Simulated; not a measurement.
How long does r²SCAN take for LiSiNHTe?

LiSiNHTe (SMILES [LiH-][N+]#[Si][Te]) has 5 atoms, and is taken here as neutral and with spin multiplicity 2. A run at the r²SCAN-D4/def2-SVP level (72 basis functions) took 18 s, on 1 thread of an Arm Neoverse V1. Every run below took under a minute.

Neighbour distances: Si–Te 2.39 Å, Si–N 1.58 Å, Li–N 1.92 Å, Li–H 1.46 Å. Single points, run with an electronic-structure code. Settings: unrestricted. Each run used 1 thread of an Arm Neoverse V1.

Method     Basis                    Energy (hartree)  Wall time  Notes
r²SCAN-D4  def2-SVP (72 functions)  −620.21329        18 s       no search from other starts; core potential
HF         STO-3G (47 functions)    −6894.32879       25 s

No cost ratio is given, since the runs differ in settings. ⟨S²⟩ of the unrestricted determinant reaches 1.70, against 0.75 for a pure spin state.

The r²SCAN-D4/def2-SVP run was launched with:
    dft run input.yaml --threads 1 --pin off --max-ram 2610MiB --events-out events.jsonl --progress --plain --runs-dir runs

Each time is the wall time of a single run on a shared host, where other jobs can slow it. The times of the program are those of a development build of December 2026. Unless noted, its times include a search for a lower state from other starts. The results hold for the settings shown, and need not be converged.
